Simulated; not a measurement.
# How long does CCSD(T) take for NH2SeOF?

NH2SeOF (SMILES N[Se](=O)F) has 6 atoms, and is taken here as neutral and with spin multiplicity 1. A run at the CCSD(T)/def2-TZVP level (153 basis functions) finished in 59 s, on 2 threads of an Arm Neoverse V1. Every run below took under a minute.

Neighbour distances: Se–F 1.79 Å, Se–O 1.60 Å, N–Se 1.80 Å, N–H 1.02 Å. Single points, computed with an electronic-structure code. Each run used 2 threads of an Arm Neoverse V1.

| Method | Basis | Energy (hartree) | Correlation energy (hartree) | HOMO–LUMO gap (eV) | Dipole (D) | Wall time | Notes |
| --- | --- | --- | --- | --- | --- | --- | --- |
| PBE0 | def2-TZVPD (192 functions) | −2632.12641 | – | 7.14 | 3.38 | 5.1 s | also forces |
| CCSD(T) | def2-TZVP (153 functions) | −2630.82236 | −1.02704 | – | – | 59 s | 12 frozen orbitals |

No ratio is drawn from the two times, since the runs differ in settings.

Another geometry was used too. Neighbour distances: Se–F 1.90 Å, Se–O 1.55 Å, N–Se 1.78 Å, N–H 1.01 Å. Single point, run with an electronic-structure code. Settings: def2-SVP (84 functions); no search from other starts. r²SCAN-D4 took 1.6 s on 2 threads of an Arm Neoverse V1. Result: energy −2631.92790 hartree.

The CCSD(T)/def2-TZVP run was launched with `dft run input.yaml --threads 2 --pin off --max-ram 4350MiB --events-out events.jsonl --progress --plain --runs-dir runs`.

Times are wall-clock times, each measured once on a shared host, where other jobs can slow it. The program was a development build of December 2026, and later builds may differ in speed. Unless noted, its times include a search for a lower state from other starts. The results hold for the settings shown, and need not be converged.
